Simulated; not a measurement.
# How long does CCSD(T) take for Si2H6O2?

Si2H6O2 (SMILES [OH2+][SiH]O[SiH3]) has 10 atoms, and is taken here with a charge of +1 and with spin multiplicity 2. A run at the CCSD(T)/def2-SVP level (94 basis functions) needed 11 s, on 2 threads of an Intel Xeon 6975P-C (Granite Rapids). Every run below took under a minute.

Neighbour distances: Si–O 1.60 to 1.91 Å, Si–H 1.48 to 1.50 Å, O–H 0.98 Å. Single points, computed with an electronic-structure code. Settings: unrestricted. Hardware for each run: 2 threads of an Intel Xeon 6975P-C (Granite Rapids).

| Method | Basis | Energy (hartree) | Correlation energy (hartree) | Wall time | Notes |
| --- | --- | --- | --- | --- | --- |
| PBE0 | def2-TZVPD (220 functions) | −732.49573 | – | 5.7 s | also forces |
| MP2 | def2-TZVPP (230 functions) | −731.69755 | −0.69391 | 4.2 s | 12 frozen orbitals |
| CCSD(T) | def2-SVP (94 functions) | −731.19945 | −0.60170 | 11 s | 12 frozen orbitals |

No ratio to PBE0/def2-TZVPD is drawn for MP2/def2-TZVPP or CCSD(T)/def2-SVP, since the runs differ in settings.

Another geometry was used too. Neighbour distances: Si–O 1.57 to 1.99 Å, Si–H 1.45 to 1.46 Å, O–H 0.97 Å. Single point, computed with an electronic-structure code. Settings: def2-SVP (94 functions); unrestricted; no search from other starts. r²SCAN-D4 took 1.4 s on 2 threads of an Intel Xeon 6975P-C (Granite Rapids). Result: energy −732.37491 hartree.

The CCSD(T)/def2-SVP run was launched with `dft run input.yaml --threads 2 --pin off --max-ram 4350MiB --events-out events.jsonl --progress --plain --runs-dir runs`.

Each time is the wall time of a single run on a host shared with other jobs, which makes it rough. The times of the program are those of a development build of December 2026. Unless noted, its times include a search for a lower state from other starts. Results belong to these settings; their convergence is not shown here.
